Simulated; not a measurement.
# YbN at 2 levels of theory: results, times and hardware

The system is a crystal of composition YbN. A run at the HSE06 level (2 atoms, 6×6×6 k mesh) took 79 s, on 2 threads of an Arm Neoverse V2, building on an earlier run. Every run below took under five minutes.

Cell: 2 atoms, space group F-43m, edges of 3.650 Å, angles of 60°, 17.20 Å³ per atom. Single points with forces, stress and populations, run with an electronic-structure code. Settings: plane waves to 420 eV with PAW. Each run used 2 threads of an Arm Neoverse V2.

| Method | k mesh | Gap (eV) | Pressure (GPa) | Net moment (μB) | Wall time | Notes |
| --- | --- | --- | --- | --- | --- | --- |
| PBE+U | 8×8×8 | none | 5.1 | – | 2.0 s | U = 6 eV on Yb; no spin polarisation |
| HSE06 | 6×6×6 | 3.07 | −1.0 | 1.00 | 79 s | spin-polarised; started from an earlier run; also fields on a grid |

No ratio is drawn from the two times, since the runs differ in settings.

The HSE06 run was launched with `dft run input.yaml --threads 2 --pin off --max-ram 2662MiB --backend cpu --events-out ev --progress --plain --runs-dir out`.

Each time is the wall time of a single run on a host shared with other jobs, which makes it rough. The times of the program are those of a development build of December 2026. With spin, its times can include a search for a lower state. Gaps are read on the k mesh, which can miss the band edges. Results belong to these settings; their convergence is not shown here.
